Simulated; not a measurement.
Hf4H3 at 2 levels of theory: results, times and hardware

The system is a crystal of composition Hf4H3. A run at the r²SCAN level (7 atoms, 8×8×8 k mesh) finished in 15 s, on 1 thread of an AMD EPYC 9R45 (Zen 5). Every run below took under a minute.

Cell: 7 atoms, space group P-43m, edges of 4.643 Å, angles of 90°, 14.30 Å³ per atom. Single points with forces and stress, run with an electronic-structure code. Settings: no spin polarisation. Each one ran with 1 thread of an AMD EPYC 9R45 (Zen 5).

Method  Basis        k mesh  Gap (eV)  Pressure (GPa)  Largest force (eV/Å)  Wall time
PBE     PAW, 420 eV  6×6×6   none      0.0             0.008                 3.7 s
r²SCAN  PAW, 500 eV  8×8×8   none      −1.3            0.055                 15 s

No ratio is drawn from the two times, since the runs differ in settings.

The r²SCAN run was launched with:
    dft run input.yaml --threads 1 --pin off --max-ram 2560MiB --backend cpu --events-out ev --progress --plain --runs-dir out

Each time is the wall time of a single run on a host shared with other jobs, which makes it rough. The program was a development build of December 2026, and later builds may differ in speed. The results hold for the settings shown, and need not be converged.
